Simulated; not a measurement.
# Timings for C2HOSi: HF and r²SCAN

C2HOSi (SMILES [C-2]=C[Si]#[O+]) has 5 atoms, and is taken here with a charge of −1 and with spin multiplicity 1. A run at the r²SCAN-D4/def2-SVPD level (95 basis functions) finished in 1.6 s, on 1 thread of an Arm Neoverse V2. Every run below took under ten seconds.

Neighbour distances: Si–O 1.53 Å, Si–C 2.27 Å, C–C 1.25 Å, C–H 1.09 Å. Single points, computed with an electronic-structure code. Each run used 1 thread of an Arm Neoverse V2.

| Method | Basis | Energy (hartree) | Wall time | Notes |
| --- | --- | --- | --- | --- |
| r²SCAN-D4 | def2-SVPD (95 functions) | −441.15849 | 1.6 s | no search from other starts |
| HF | STO-3G (25 functions) | −434.49064 | 0.10 s |  |

No ratio is drawn from the two times, since the runs differ in settings.

The r²SCAN-D4/def2-SVPD run was launched with `dft run input.yaml --threads 1 --pin off --max-ram 2610MiB --events-out events.jsonl --progress --plain --runs-dir runs`.

Each time is the wall time of a single run on a shared host, where other jobs can slow it. The times of the program are those of a development build of December 2026. Unless noted, its times include a search for a lower state from other starts. The results hold for the settings shown, and need not be converged.
